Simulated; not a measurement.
What HF and r²SCAN cost for AlSiH2ClF

AlSiH2ClF has 6 atoms, and is taken here with a charge of +1 and with spin multiplicity 1. A run at the r²SCAN-D4/def2-SVP level (78 basis functions) needed 2.8 s, on 1 thread of an Arm Neoverse V2. Every run below took under ten seconds.

Neighbour distances: Si–Cl 1.93 Å, Al–Si 2.75 Å, Al–F 1.65 Å, Al–H 1.51 to 1.60 Å. Single points, run with an electronic-structure code. Each one ran with 1 thread of an Arm Neoverse V2.

Method     Basis                    Energy (hartree)  HOMO–LUMO gap (eV)  Wall time  Notes
r²SCAN-D4  def2-SVP (78 functions)  −1092.40501       3.46                2.8 s      no search from other starts
HF         STO-3G (34 functions)    −1078.22460       –                   0.36 s

No ratio is drawn from the two times, since the runs differ in settings.

The r²SCAN-D4/def2-SVP run was launched with:
    dft run input.yaml --threads 1 --pin off --max-ram 2610MiB --events-out events.jsonl --progress --plain --runs-dir runs

Each time is the wall time of a single run on a shared host, where other jobs can slow it. The program was a development build of December 2026, and later builds may differ in speed. Unless noted, its times include a search for a lower state from other starts. Results belong to these settings; their convergence is not shown here.
